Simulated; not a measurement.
# The cost of calculations on KCdBr3

The system is a crystal of composition KCdBr3. A run at the HSE06 level (5 atoms, 4×4×4 k mesh) needed 53 s, on 4 threads of an Arm Neoverse V1.

Cell: 5 atoms, space group Pm-3m, edges of 5.485 Å, angles of 90°, 33.01 Å³ per atom. Single points with forces and stress, computed with an electronic-structure code. Settings: a 4×4×4 k mesh; no spin polarisation.

| Method | Basis | Gap (eV) | Pressure (GPa) | Wall time | Hardware | Notes |
| --- | --- | --- | --- | --- | --- | --- |
| PBE | PAW, 420 eV | 0.83 | 1.0 | 1.9 s | 4 threads, Arm Neoverse N1 |  |
| r²SCAN | PAW, 500 eV | 1.49 | 0.0 | 4.9 s | 2 threads, Arm Neoverse V1 |  |
| HSE06 | PAW, 420 eV | 1.95 | 0.4 | 53 s | 4 threads, Arm Neoverse V1 | also bands on a path |

No ratio to PBE is drawn for r²SCAN or HSE06, since the runs differ in hardware and settings. From PBE to HSE06 the gap goes from 0.83 to 1.95 eV.

Starting cell: 5 atoms, space group Pm-3m, edges of 5.450 Å, angles of 90°, 32.38 Å³ per atom. Relaxation of cell and atoms, run with an electronic-structure code. Settings: plane waves to 500 eV with PAW; a 6×6×6 k mesh; no spin polarisation. r²SCAN took 45 s on 1 thread of an Arm Neoverse V2. Result: relaxed volume 33.03 Å³/atom, gap 1.49 eV.

The HSE06 run was launched with `dft run input.yaml --threads 4 --pin off --max-ram 4608MiB --backend cpu --events-out ev --progress --plain --runs-dir out`.

Each time is the wall time of a single run on a shared host, where other jobs can slow it. The times of the program are those of a development build of December 2026. Gaps are read on the k mesh, which can miss the band edges. Results belong to these settings; their convergence is not shown here.
